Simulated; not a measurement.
The cost of calculations on C4H4F2

C4H4F2 has 10 atoms, and is taken here with a charge of −1 and with spin multiplicity 2. A run at the B2PLYP/6-31++G** level (132 basis functions) took 14 s, on 4 threads of an Arm Neoverse V2.

Neighbour distances: C–F 1.38 Å, C–C 1.20 to 1.45 Å, C–H 1.09 Å. Single point, computed with an electronic-structure code. Settings: STO-3G (34 functions); unrestricted. ωB97X-V took 4.1 s on 4 threads of an Arm Neoverse V2. Result: energy −349.27459 hartree.

Another geometry was used too. Neighbour distances: C–F 1.20 to 1.40 Å, C–C 1.20 to 1.26 Å, C–H 1.23 to 1.30 Å. No bond of normal length joins C4H3F2 and H, which come within 1.38 Å. The geometry need not be a minimum. Single point with forces, computed with an electronic-structure code. Settings: 6-31++G** (132 functions); unrestricted. B2PLYP (6 frozen orbitals) took 14 s on 4 threads of an Arm Neoverse V2. Result: energy −353.85464 hartree.

The B2PLYP/6-31++G** run was launched with:
    dft run in.yaml --threads 4 --pin off --events-out ev --progress --plain --max-ram 10444MiB

Times are wall-clock times, each measured once on a host shared with other jobs, which makes it rough. The times of the program are those of a development build of December 2026. Unless noted, its times include a search for a lower state from other starts. Results belong to these settings; their convergence is not shown here.
